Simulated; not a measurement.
# MgSc2Tl at 2 levels of theory: results, times and hardware

The system is a crystal of composition MgSc2Tl. A relaxation of cell and atoms at the r²SCAN level (4 atoms, 12×12×12 k mesh) needed 3.3 min, on 1 thread of an Arm Neoverse V1. Every run below took under five minutes.

Starting cell: 4 atoms, space group Fm-3m, edges of 5.041 Å, angles of 60°, 22.64 Å³ per atom. Relaxations of cell and atoms, run with an electronic-structure code. Settings: a 12×12×12 k mesh.

| Method | Basis | Relaxed volume (Å³/atom) | Gap (eV) | Net moment (μB) | Wall time | Hardware | Notes |
| --- | --- | --- | --- | --- | --- | --- | --- |
| PBE | PAW, 420 eV | 22.90 | none | – | 32 s | 1 thread, Arm Neoverse V2 | no spin polarisation |
| r²SCAN | PAW, 500 eV | 22.56 | none | 1.18 | 3.3 min | 1 thread, Arm Neoverse V1 | spin-polarised; also populations |

No cost ratio is given, since the runs differ in hardware and settings.

The r²SCAN run was launched with `dft run input.yaml --threads 1 --pin off --max-ram 2560MiB --backend cpu --events-out ev --progress --plain --runs-dir out`.

Times are wall-clock times, each measured once on a shared host, where other jobs can slow it. The times of the program are those of a development build of December 2026. With spin, its times can include a search for a lower state. Some runs may not have reached the lowest state. Results belong to these settings; their convergence is not shown here.
